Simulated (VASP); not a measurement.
# How long does r²SCAN take for Hf12C14?

The system is an interface cell of composition Hf12C14. A run at the r²SCAN level (26 atoms, 6×6×1 k mesh) took 53 min in VASP, with 4 MPI ranks on an Intel Xeon Platinum 8488C (Sapphire Rapids).

Cell: 26 atoms, edges of 6.504, 6.504 and 21.830 Å, angles of 90°, 90° and 120°. Single point with forces and stress, run with VASP 6.6.1. Settings: plane waves to 520 eV with PAW (C, Hf_pv); a 4×4×1 k mesh; no spin polarisation. PBEsol-D3(BJ) took 48 min with 1 MPI rank on a virtual AMD Turin. Result: no gap, largest force 0.067 eV/Å.

A busy host probably lengthened the run of PBEsol-D3(BJ).

Another structure of this composition: 26 atoms, edges of 6.497, 6.497 and 21.945 Å, angles of 90°, 90° and 120°. Single point with forces and stress, run with VASP 6.6.1. Settings: plane waves to 580 eV with PAW (C, Hf_pv); a 6×6×1 k mesh; no spin polarisation. r²SCAN took 53 min with 4 MPI ranks on an Intel Xeon Platinum 8488C (Sapphire Rapids). Result: no gap, largest force 0.145 eV/Å.

The time of r²SCAN includes a first step with PBE, which took 24 min.

Each step of the r²SCAN run was launched with `mpirun -np 4 vasp_std > vasp.out`.

Each time is the wall time of a single run on a shared host, where other jobs can slow it. Results belong to these settings; their convergence is not shown here.
